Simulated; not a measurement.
# The cost of calculations on C3H9BrSn

C3H9BrSn has 14 atoms, and is taken here with a charge of −1 and with spin multiplicity 2. A run at the ωB97/x2c-TZVPPall level (327 basis functions) needed 17 s, on one NVIDIA H100 GPU and 2 threads of an AMD EPYC 7R13 (Zen 3). Every run below took under five minutes.

Neighbour distances: Sn–Br 2.51 Å, Sn–C 2.13 Å, C–H 1.09 Å. Single point with forces, computed with an electronic-structure code. Settings: x2c-TZVPPall (327 functions); restricted open-shell. ωB97 took 17 s on one NVIDIA H100 GPU and 2 threads of an AMD EPYC 7R13 (Zen 3). Result: energy −8903.50153 hartree.

Another geometry was used too. Neighbour distances: Sn–Br 2.04 Å, Sn–C 2.06 to 2.27 Å, C–H 0.97 to 1.22 Å. No bond of normal length joins C3H6BrSn, H, H and H, which come within 1.49 Å. The geometry need not be a minimum. Single point with forces, computed with an electronic-structure code. Settings: def2-mTZVP (156 functions); restricted open-shell; core potential. B97 took 2.2 min on 2 threads of an AMD EPYC 7R13 (Zen 3). Result: energy −2907.73163 hartree.

The ωB97/x2c-TZVPPall run was launched with `dft run in.yaml --threads 2 --pin off --events-out ev --progress --plain --max-ram 32768MiB --backend cuda --devices 0, --max-vram 18GiB`.

Times are wall-clock times, each measured once on a shared host, where other jobs can slow it. Other jobs may have used the GPU too. The times of the program are those of a development build of December 2026. Unless noted, its times include a search for a lower state from other starts. The results hold for the settings shown, and need not be converged.
